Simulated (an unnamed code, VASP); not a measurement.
# ZrRh at 4 levels of theory: results, times and hardware

The system is a crystal of composition ZrRh. A run at the PBE0 level (2 atoms, 4×4×4 k mesh) finished in 7.8 min in VASP, with 1 MPI rank on an Intel Xeon Platinum 8488C (Sapphire Rapids).

Cell: 2 atoms, space group Pm-3m, edges of 3.295 Å, angles of 90°, 17.89 Å³ per atom. Single points, run with VASP 6.6.1. Settings: no spin polarisation.
- PBE (plane waves to 500 eV with PAW (Rh_pv, Zr_sv); 10×10×10 mesh): 8.8 s with 1 MPI rank on an Intel Xeon 6975P-C (Granite Rapids); no gap, pressure 0.0 GPa
- PBEsol (plane waves to 520 eV with PAW (Rh_pv, Zr_sv); 14×14×14 mesh): 91 s with 1 MPI rank on an Intel Xeon Platinum 8488C (Sapphire Rapids); no gap, pressure −6.2 GPa
- r²SCAN (plane waves to 550 eV with PAW (Rh_pv, Zr_sv); 6×6×6 mesh; also fields on a grid): 29 s with 1 MPI rank on an Intel Xeon 6975P-C (Granite Rapids); no gap, pressure −1.4 GPa

No ratio to PBE is drawn for r²SCAN, since the runs differ in settings. The time of r²SCAN includes a first step with PBE, which took 6.2 s.

Starting cell: 2 atoms, space group Pm-3m, edges of 3.284 Å, angles of 90°, 17.70 Å³ per atom. Relaxation of cell and atoms, computed with the unnamed code. Settings: plane waves to 500 eV with PAW; a 12×12×12 k mesh; no spin polarisation; r²SCAN. Result: relaxed volume 17.64 Å³/atom, no gap.

Another cell: 2 atoms, space group Pm-3m, edges of 3.276 Å, angles of 90°, 17.58 Å³ per atom. Single point with fields on a grid, computed with VASP 6.6.1. Settings: plane waves to 400 eV with PAW (Rh_pv, Zr_sv); a 4×4×4 k mesh; no spin polarisation. PBE0 took 7.8 min with 1 MPI rank on an Intel Xeon Platinum 8488C (Sapphire Rapids). Result: no gap, pressure −0.3 GPa.

The time of PBE0 includes a first step with PBE, which took 3.4 s.

Each step of the PBE0 run was launched with `mpirun -np 1 vasp_std > vasp.out`.

Each time is the wall time of a single run on a shared host, where other jobs can slow it. The unnamed code was a development build of December 2026. The 4×4×4 mesh is coarse, and a denser one would cost more. Results belong to these settings; their convergence is not shown here.
